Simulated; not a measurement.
CH6InN at 8 levels of theory: results, times and hardware

CH6InN has 9 atoms, and is taken here with a charge of +1 and with spin multiplicity 2. A run at the CCSD(T)/def2-TZVPP level (196 basis functions) needed 20 s, on one NVIDIA H100 GPU and 2 threads of an AMD EPYC 7R13 (Zen 3). Every run below took under a minute.

Neighbour distances include: In–C 2.17 Å, C–N 1.46 Å, In–H 1.73 Å, N–H 1.01 Å. Single points, run with an electronic-structure code. Settings: unrestricted; core potential.

Method     Basis                       Energy (hartree)  Correlation energy (hartree)  Wall time  Hardware                                            Notes
PBE-D4     def2-TZVPP (196 functions)  −286.15725        –                             6.0 s      2 threads, AMD EPYC 7R13 (Zen 3)
r²SCAN-D4  def2-TZVPP (196 functions)  −286.28997        –                             12 s       2 threads, AMD EPYC 7R13 (Zen 3)
B3LYP-D4   def2-TZVPP (196 functions)  −286.35507        –                             7.5 s      2 threads, AMD EPYC 7R13 (Zen 3)
PBE0-D4    def2-TZVPP (196 functions)  −286.16035        –                             6.0 s      2 threads, AMD EPYC 7R13 (Zen 3)
ωB97M-V    def2-TZVPP (196 functions)  −286.15898        –                             18 s       2 threads, AMD EPYC 7R13 (Zen 3)
B2PLYP     def2-TZVPP (196 functions)  −285.96784        –                             19 s       2 threads, AMD EPYC 7R13 (Zen 3)                    6 frozen orbitals
MP2        def2-QZVPP (376 functions)  −285.57235        −0.85291                      16 s       1 × NVIDIA H100 + 2 threads, AMD EPYC 7R13 (Zen 3)  6 frozen orbitals
CCSD(T)    def2-TZVPP (196 functions)  −285.41910        −0.70551                      20 s       1 × NVIDIA H100 + 2 threads, AMD EPYC 7R13 (Zen 3)  6 frozen orbitals

No ratio to PBE-D4/def2-TZVPP is drawn for the higher levels, because of different hardware or settings or searches for a lower state. The T1 diagnostic reaches 0.066, so coupled cluster is less dependable here than usual.

The CCSD(T)/def2-TZVPP run was launched with:
    dft run in.yaml --threads 2 --pin off --events-out ev --progress --plain --max-ram 32768MiB --backend cuda --devices 0, --max-vram 18GiB

Each time is the wall time of a single run on a shared host, where other jobs can slow it. Other jobs may have used the GPU too. The program was a development build of December 2026, and later builds may differ in speed. Unless noted, its times include a search for a lower state from other starts. The results hold for the settings shown, and need not be converged.
